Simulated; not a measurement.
# What PBE and HSE06 cost for SnC126

The system is a supercell of composition SnC126 with a charge of −1 per cell. A run at the HSE06 level (127 atoms, 1×1×1 shifted k mesh) took 87 s, on one NVIDIA H100 GPU and 5 threads of an AMD EPYC 7R13 (Zen 3), building on an earlier run. Every run below took under five minutes.

Cell: 127 atoms, edges of 10.102 Å, angles of 60°, 5.74 Å³ per atom. Single points with forces, run with an electronic-structure code. Settings: spin-polarised; total moment held. Hardware for each run: one NVIDIA H100 GPU and 5 threads of an AMD EPYC 7R13 (Zen 3).

| Method | Basis | k mesh | Gap (eV) | Largest force (eV/Å) | Net moment (μB) | Wall time | Notes |
| --- | --- | --- | --- | --- | --- | --- | --- |
| PBE | PAW (an earlier set), 420 eV | 2×2×2 shifted | none | 0.330 | 1.00 | 44 s | started from an earlier run; also populations, field gradients and analysis of states |
| r²SCAN | PAW (an earlier set), 500 eV | 2×2×2 shifted | 0.04 | 0.485 | 1.00 | 22 s |  |
| HSE06 | PAW (an earlier set), 420 eV | 1×1×1 shifted | – | 0.157 | – | 87 s | started from an earlier run; also populations, field gradients and analysis of states |

No ratio to PBE is drawn for r²SCAN or HSE06, since the runs differ in settings. At one k point in this cell, the results of HSE06 may be off.

Times are wall-clock times, each measured once on a shared host, where other jobs can slow it. Other jobs may have used the GPU too. The program was a development build of December 2026, and later builds may differ in speed. With spin, its times can include a search for a lower state. Gaps lie between the cell's highest filled and lowest empty level on the k mesh. The 1×1×1 mesh is coarse, and a denser one would cost more. The results hold for the settings shown, and need not be converged.
